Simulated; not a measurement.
# Timings for C3H3FS: LDA, CCSD(T) and more

C3H3FS (SMILES FCC1=CS1) has 8 atoms, and is taken here as neutral and with spin multiplicity 1. A run at the CCSD(T)/def2-TZVPP level (208 basis functions) needed 1.8 min, on 2 threads of an Arm Neoverse V2. Every run below took under five minutes.

Neighbour distances: C–S 1.82 to 1.84 Å, C–F 1.38 Å, C–C 1.28 to 1.46 Å, C–H 1.08 to 1.10 Å. Single points, run with an electronic-structure code. Each run used 2 threads of an Arm Neoverse V2.

| Method | Basis | Energy (hartree) | Correlation energy (hartree) | HOMO–LUMO gap (eV) | Dipole (D) | Wall time | Notes |
| --- | --- | --- | --- | --- | --- | --- | --- |
| LDA | def2-TZVPP (208 functions) | −611.07906 | – | 2.43 | – | 1.4 s |  |
| BLYP-D4 | def2-TZVPP (208 functions) | −614.11218 | – | 2.54 | – | 2.4 s |  |
| B97M-V | def2-TZVPP (208 functions) | −614.01751 | – | 3.05 | – | 11 s |  |
| r²SCAN-D4 | def2-TZVPP (208 functions) | −614.01403 | – | 2.90 | 3.23 | 5.5 s | also forces |
| HSE06-D4 | def2-TZVPP (208 functions) | −613.76470 | – | 3.95 | – | 3.3 s |  |
| PBE0-D4 | def2-TZVPP (208 functions) | −613.78286 | – | 4.73 | – | 3.1 s |  |
| ωB97X-V | def2-TZVPP (208 functions) | −614.02220 | – | 9.37 | – | 9.0 s |  |
| PBE-QIDH | def2-TZVPP (208 functions) | −613.65681 | – | – | – | 6.5 s | 9 frozen orbitals |
| MP2 | def2-QZVPP (388 functions) | −613.29309 | −0.96576 | – | – | 25 s | 9 frozen orbitals |
| RPA@PBE | def2-TZVPP (208 functions) | −613.66702 | −1.41457 | – | – | 6.0 s | 9 frozen orbitals |
| CCSD(T) | def2-TZVPP (208 functions) | −613.27156 | −0.96506 | – | – | 1.8 min | 9 frozen orbitals |

With matching settings and hardware, PBE-QIDH/def2-TZVPP took about 4.7 times as long as LDA/def2-TZVPP, RPA@PBE/def2-TZVPP about 4.3 times and CCSD(T)/def2-TZVPP about 79 times. No ratio to LDA/def2-TZVPP is drawn for r²SCAN-D4/def2-TZVPP or MP2/def2-QZVPP, since the runs differ in settings.

The CCSD(T)/def2-TZVPP run was launched with `dft run in.yaml --threads 2 --pin off --events-out ev --progress --plain --max-ram 4352MiB`.

Each time is the wall time of a single run on a host shared with other jobs, which makes it rough. The times of the program are those of a development build of December 2026. Unless noted, its times include a search for a lower state from other starts. Results belong to these settings; their convergence is not shown here.
